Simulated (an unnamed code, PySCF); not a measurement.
# What r²SCAN and CCSD(T) cost for C7H7Br

C7H7Br (SMILES Cc1ccccc1Br) has 15 atoms, and is taken here as neutral and with spin multiplicity 1. A run at the CCSD(T)/def2-SVP level (165 basis functions) took 2.5 min in the unnamed code, on 2 threads of an Arm Neoverse V2.

Neighbour distances: C–Br 1.91 Å, C–C 1.40 to 1.50 Å, C–H 1.09 to 1.10 Å. Single points, run with the unnamed code. Each one ran with 2 threads of an Arm Neoverse V2.

| Method | Basis | Energy (hartree) | Correlation energy (hartree) | Wall time | Notes |
| --- | --- | --- | --- | --- | --- |
| MP2 | def2-TZVPP (363 functions) | −2843.06510 | −1.40060 | 29 s | 16 frozen orbitals |
| CCSD(T) | def2-SVP (165 functions) | −2842.30855 | −1.25022 | 2.5 min | 16 frozen orbitals |

No cost ratio is given, since the runs differ in settings.

Another geometry was used too. Neighbour distances: C–Br 1.91 Å, C–C 1.38 to 1.49 Å, C–H 1.08 to 1.09 Å. Single point, run with PySCF 2.14.0 (with in-house routines). Settings: def2-SVP (165 functions); density fitting; continuum solvent, water. B3LYP result: energy −2844.64343 hartree, HOMO–LUMO gap 6.24 eV, dipole 1.90 D.

Neighbour distances: C–Br 1.91 Å, C–C 1.38 to 1.49 Å, C–H 1.08 to 1.09 Å. Single point, computed with the unnamed code. Settings: def2-SVP (165 functions); no search from other starts. r²SCAN-D4 took 5.1 s on 2 threads of an Arm Neoverse V2. Result: energy −2844.44529 hartree, HOMO–LUMO gap 5.00 eV.

The CCSD(T)/def2-SVP run was launched with `dft run input.yaml --threads 2 --pin off --max-ram 5220MiB --events-out events.jsonl --progress --plain --runs-dir runs`.

Each time is the wall time of a single run on a host shared with other jobs, which makes it rough. The unnamed code was a development build of December 2026, and later builds may differ in speed. Unless noted, its times include a search for a lower state from other starts. The results hold for the settings shown, and need not be converged.
